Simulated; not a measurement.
# Timings for C5H7BGeO: HF and r²SCAN

C5H7BGeO (SMILES O=CC1=C[C]([GeH3])=CB1) has 15 atoms, and is taken here as neutral and with spin multiplicity 1. A run at the r²SCAN-D4/def2-SVP level (165 basis functions) finished in 6.3 s, on 2 threads of an Arm Neoverse V1. Every run below took under ten seconds.

Neighbour distances include: Ge–C 1.94 Å, C–O 1.21 Å, C–C 1.35 to 1.48 Å, B–C 1.57 to 1.59 Å. Single points, run with an electronic-structure code. Each run used 2 threads of an Arm Neoverse V1.

| Method | Basis | Energy (hartree) | HOMO–LUMO gap (eV) | Wall time | Notes |
| --- | --- | --- | --- | --- | --- |
| r²SCAN-D4 | def2-SVP (165 functions) | −2371.08080 | 1.42 | 6.3 s | no search from other starts |
| HF | STO-3G (60 functions) | −2340.99570 | – | 0.69 s |  |

No ratio is drawn from the two times, since the runs differ in settings.

The r²SCAN-D4/def2-SVP run was launched with `dft run input.yaml --threads 2 --pin off --max-ram 5220MiB --events-out events.jsonl --progress --plain --runs-dir runs`.

Each time is the wall time of a single run on a shared host, where other jobs can slow it. The program was a development build of December 2026, and later builds may differ in speed. Unless noted, its times include a search for a lower state from other starts. The results hold for the settings shown, and need not be converged.
